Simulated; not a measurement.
# What r²SCAN and CCSD(T) cost for C5H5NOSi

C5H5NOSi (SMILES N#CC1=CO[SiH2]C=C1) has 13 atoms, and is taken here as neutral and with spin multiplicity 1. A run at the CCSD(T)/def2-SVP level (141 basis functions) finished in 21 s, on 4 threads of an Arm Neoverse V2. Every run below took under a minute.

Neighbour distances include: Si–O 1.72 Å, Si–C 1.85 Å, C–O 1.33 Å, C–N 1.16 Å. Single points, run with an electronic-structure code. Hardware for each run: 4 threads of an Arm Neoverse V2.

| Method | Basis | Energy (hartree) | Correlation energy (hartree) | Wall time | Notes |
| --- | --- | --- | --- | --- | --- |
| MP2 | def2-TZVPP (329 functions) | −611.93625 | −1.30110 | 7.5 s | 12 frozen orbitals |
| CCSD(T) | def2-SVP (141 functions) | −611.31279 | −1.15255 | 21 s | 12 frozen orbitals |

No cost ratio is given, since the runs differ in settings.

Another geometry was used too. Neighbour distances include: Si–O 1.66 Å, Si–C 1.87 Å, C–O 1.32 Å, C–N 1.15 Å. Single point, computed with an electronic-structure code. Settings: def2-SVP (141 functions); no search from other starts. r²SCAN-D4 took 1.7 s on 4 threads of an Arm Neoverse V2. Result: energy −612.45379 hartree.

The CCSD(T)/def2-SVP run was launched with `dft run input.yaml --threads 4 --pin off --max-ram 7830MiB --events-out events.jsonl --progress --plain --runs-dir runs`.

Each time is the wall time of a single run on a shared host, where other jobs can slow it. The program was a development build of December 2026, and later builds may differ in speed. Unless noted, its times include a search for a lower state from other starts. Results belong to these settings; their convergence is not shown here.
